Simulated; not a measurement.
# How long does CCSD(T) take for CH5AlFN?

CH5AlFN (SMILES [F][AlH-]1[CH2][NH2+]1) has 9 atoms, and is taken here as neutral and with spin multiplicity 1. A run at the CCSD(T)/def2-TZVP level (160 basis functions) needed 88 s, on 2 threads of an AMD EPYC (Zen 3).

Neighbour distances include: Al–F 1.65 Å, Al–N 2.02 Å, Al–C 1.99 Å, C–N 1.53 Å. Single points, computed with an electronic-structure code. Each run used 2 threads of an AMD EPYC (Zen 3).
- r²SCAN-D4 (def2-SVP, 85 functions; no search from other starts): 3.6 s; energy −437.84940 hartree
- HF (STO-3G, 29 functions): 0.72 s; energy −431.13971 hartree

No ratio is drawn from the two times, since the runs differ in settings.

Another geometry was used too. Neighbour distances include: Al–F 1.68 Å, Al–N 2.01 Å, Al–C 1.94 Å, C–N 1.53 Å. Single point, run with an electronic-structure code. Settings: def2-TZVP (160 functions). CCSD(T) (8 frozen orbitals) took 88 s on 2 threads of an AMD EPYC (Zen 3). Result: energy −437.51118 hartree, correlation energy −0.76326 hartree.

The CCSD(T)/def2-TZVP run was launched with `dft run input.yaml --threads 2 --pin off --max-ram 4350MiB --events-out events.jsonl --progress --plain --runs-dir runs`.

Each time is the wall time of a single run on a host shared with other jobs, which makes it rough. The program was a development build of December 2026, and later builds may differ in speed. Unless noted, its times include a search for a lower state from other starts. The results hold for the settings shown, and need not be converged.
